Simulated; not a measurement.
Timings for BSi2H6OF: r²SCAN and PBE0

BSi2H6OF (SMILES FBO[SiH2][SiH3]) has 11 atoms, and is taken here as neutral and with spin multiplicity 3, which need not be its ground state. A run at the PBE0/def2-TZVPD level (257 basis functions) took 26 s, on 2 threads of an Intel Xeon Platinum 8259CL (Cascade Lake). Every run below took under a minute.

Neighbour distances include: Si–Si 2.35 Å, Si–O 1.70 Å, B–F 1.34 Å, B–O 1.34 Å. Single point, run with an electronic-structure code. Settings: def2-TZVPD (257 functions); unrestricted. PBE0 took 26 s on 2 threads of an Intel Xeon Platinum 8259CL (Cascade Lake). Result: energy −782.08601 hartree.

Another geometry was used too. Neighbour distances include: Si–Si 2.31 Å, Si–O 1.65 Å, B–F 1.34 Å, B–O 1.30 Å. Single point, computed with an electronic-structure code. Settings: def2-SVP (108 functions); unrestricted; no search from other starts. r²SCAN-D4 took 4.2 s on 2 threads of an Intel Xeon Platinum 8259CL (Cascade Lake). Result: energy −781.93661 hartree.

The PBE0/def2-TZVPD run was launched with:
    dft run input.yaml --threads 2 --pin off --max-ram 4350MiB --events-out events.jsonl --progress --plain --runs-dir runs

Times are wall-clock times, each measured once on a host shared with other jobs, which makes it rough. The program was a development build of December 2026, and later builds may differ in speed. Unless noted, its times include a search for a lower state from other starts. The results hold for the settings shown, and need not be converged.
